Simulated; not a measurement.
What r²SCAN and PBE0 cost for BSiNH6Se

BSiNH6Se (SMILES NB[Se][SiH3]) has 10 atoms, and is taken here as neutral and with spin multiplicity 3, which need not be its ground state. A run at the PBE0/def2-TZVPD level (228 basis functions) took 65 s, on 2 threads of an Intel Xeon at 2.7 GHz. Every run below took under five minutes.

Neighbour distances include: Si–Se 2.30 Å, B–Se 1.98 Å, B–N 1.39 Å, Si–H 1.49 Å. Single point, computed with an electronic-structure code. Settings: def2-TZVPD (228 functions); unrestricted. PBE0 took 65 s on 2 threads of an Intel Xeon at 2.7 GHz. Result: energy −2773.69218 hartree.

Another geometry was used too. Neighbour distances include: Si–Se 2.28 Å, B–Se 1.95 Å, B–N 1.38 Å, Si–H 1.46 Å. Single point, run with an electronic-structure code. Settings: def2-SVP (108 functions); unrestricted; no search from other starts. r²SCAN-D4 took 4.5 s on 2 threads of an Intel Xeon at 2.7 GHz. Result: energy −2773.62428 hartree.

The PBE0/def2-TZVPD run was launched with:
    dft run input.yaml --threads 2 --pin off --max-ram 4350MiB --events-out events.jsonl --progress --plain --runs-dir runs

Times are wall-clock times, each measured once on a host shared with other jobs, which makes it rough. The program was a development build of December 2026, and later builds may differ in speed. Unless noted, its times include a search for a lower state from other starts. Results belong to these settings; their convergence is not shown here.
